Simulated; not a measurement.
# How long does HSE06 take for YScO3?

The system is a crystal of composition YScO3. A run at the HSE06 level (15 atoms, 4×4×2 k mesh) needed 93 s, on one NVIDIA H100 GPU and 2 threads of an AMD EPYC 7R13 (Zen 3). Every run below took under five minutes.

Cell: 15 atoms, space group Cm, edges of 7.051, 7.051 and 8.268 Å, angles of 100.1°, 100.1° and 27.4°, 12.40 Å³ per atom. Single points with forces, stress and bands on a path, computed with an electronic-structure code. Settings: no spin polarisation. Each one ran with one NVIDIA H100 GPU and 2 threads of an AMD EPYC 7R13 (Zen 3).
- PBE (plane waves to 420 eV with PAW; 8×8×4 mesh; also fields on a grid): 9.1 s; gap 3.69 eV, pressure 2.9 GPa, largest force 0.038 eV/Å
- r²SCAN (plane waves to 500 eV with PAW; 8×8×4 mesh): 20 s; gap 4.19 eV, pressure 0.0 GPa, largest force 0.002 eV/Å
- HSE06 (plane waves to 420 eV with PAW; 4×4×2 mesh; also fields on a grid): 93 s; gap 5.29 eV, pressure −1.0 GPa, largest force 0.081 eV/Å
- PBE0 (plane waves to 420 eV with PAW; 4×4×2 mesh): 1.8 min; gap 6.04 eV, pressure −1.0 GPa, largest force 0.080 eV/Å

No ratio to PBE is drawn for r²SCAN, HSE06 or PBE0, since the runs differ in settings.

Starting cell: 15 atoms, space group Cm, edges of 7.115, 7.115 and 8.305 Å, angles of 100.3°, 100.3° and 27.3°, 12.63 Å³ per atom. Relaxation of cell and atoms, computed with an electronic-structure code. Settings: plane waves to 500 eV with PAW; an 8×8×4 k mesh; no spin polarisation. r²SCAN took 55 s on one NVIDIA H100 GPU and 2 threads of an AMD EPYC 7R13 (Zen 3). Result: relaxed volume 12.40 Å³/atom, gap 4.19 eV.

Times are wall-clock times, each measured once on a host shared with other jobs, which makes it rough. Other jobs may have used the GPU too. The times of the program are those of a development build of December 2026. Gaps are read on the k mesh, which can miss the band edges. The results hold for the settings shown, and need not be converged.
